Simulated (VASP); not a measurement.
# LiW at 3 levels of theory: results, times and hardware

The system is a crystal of composition LiW. A run at the r²SCAN level (2 atoms, 5×5×5 k mesh) took 76 s in VASP, with 1 MPI rank on an Intel Xeon Platinum 8259CL (Cascade Lake). Every run below took under five minutes.

Cell: 2 atoms, space group Pm-3m, edges of 3.270 Å, angles of 90°, 17.48 Å³ per atom. Single points, run with VASP 6.6.1. Settings: plane waves to 520 eV with PAW (Li_sv, W_sv); a 6×6×6 k mesh; no spin polarisation.
- PBE: 10 s with 1 MPI rank on an Intel Xeon Platinum 8259CL (Cascade Lake); no gap
- PBEsol: 3.3 s with 1 MPI rank on an Intel Xeon 6975P-C (Granite Rapids); no gap

No cost ratio is given, since the runs differ in hardware and settings.

Another cell: 2 atoms, space group Pm-3m, edges of 2.975 Å, angles of 90°, 13.16 Å³ per atom. Single point with fields on a grid, run with VASP 6.6.1. Settings: plane waves to 830 eV with PAW (Li_sv, W_sv); a 5×5×5 k mesh; no spin polarisation. r²SCAN took 76 s with 1 MPI rank on an Intel Xeon Platinum 8259CL (Cascade Lake). Result: no gap, pressure 1.3 GPa.

The time of r²SCAN includes a first step with PBE, which took 13 s.

Each step of the r²SCAN run was launched with `mpirun -np 1 vasp_std > vasp.out`.

Each time is the wall time of a single run on a shared host, where other jobs can slow it. Results belong to these settings; their convergence is not shown here.
